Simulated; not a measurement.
BSiClF: results and run times by method

BSiClF (SMILES FB=[Si+]Cl) has 4 atoms, and is taken here with a charge of +1 and with spin multiplicity 1. A run at the r²SCAN-D4/def2-SVP level (64 basis functions) took 2.5 s, on 1 thread of an Intel Xeon Platinum 8259CL (Cascade Lake). Every run below took under ten seconds.

Neighbour distances: Si–Cl 1.93 Å, B–Si 1.90 Å, B–F 1.26 Å. Single points, run with an electronic-structure code. Each one ran with 1 thread of an Intel Xeon Platinum 8259CL (Cascade Lake).

Method     Basis                    Energy (hartree)  HOMO–LUMO gap (eV)  Wall time  Notes
r²SCAN-D4  def2-SVP (64 functions)  −873.59944        0.89                2.5 s      no search from other starts
HF         STO-3G (28 functions)    −862.35476        –                   0.35 s

No ratio is drawn from the two times, since the runs differ in settings.

The r²SCAN-D4/def2-SVP run was launched with:
    dft run input.yaml --threads 1 --pin off --max-ram 2610MiB --events-out events.jsonl --progress --plain --runs-dir runs

Each time is the wall time of a single run on a shared host, where other jobs can slow it. The program was a development build of December 2026, and later builds may differ in speed. Unless noted, its times include a search for a lower state from other starts. Results belong to these settings; their convergence is not shown here.
